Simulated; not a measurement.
The cost of calculations on SiH3Br

SiH3Br has 5 atoms, and is taken here as neutral and with spin multiplicity 1. A run at the r²SCAN-D4/def2-SVP level (65 basis functions) finished in 0.72 s, on 2 threads of an Arm Neoverse V2. Every run below took under ten seconds.

Neighbour distances: Si–Br 2.27 Å, Si–H 1.48 Å. No bond of normal length joins SiHBr, H and H, which come within 0.78 Å. Single points, run with an electronic-structure code. Hardware for each run: 2 threads of an Arm Neoverse V2.

Method     Basis                    Energy (hartree)  Wall time  Notes
r²SCAN-D4  def2-SVP (65 functions)  −2864.95659       0.72 s     no search from other starts
HF         STO-3G (30 functions)    −2831.94580       0.08 s

No cost ratio is given, since the runs differ in settings.

The r²SCAN-D4/def2-SVP run was launched with:
    dft run input.yaml --threads 2 --pin off --max-ram 4350MiB --events-out events.jsonl --progress --plain --runs-dir runs

Times are wall-clock times, each measured once on a shared host, where other jobs can slow it. The times of the program are those of a development build of December 2026. Unless noted, its times include a search for a lower state from other starts. The results hold for the settings shown, and need not be converged.
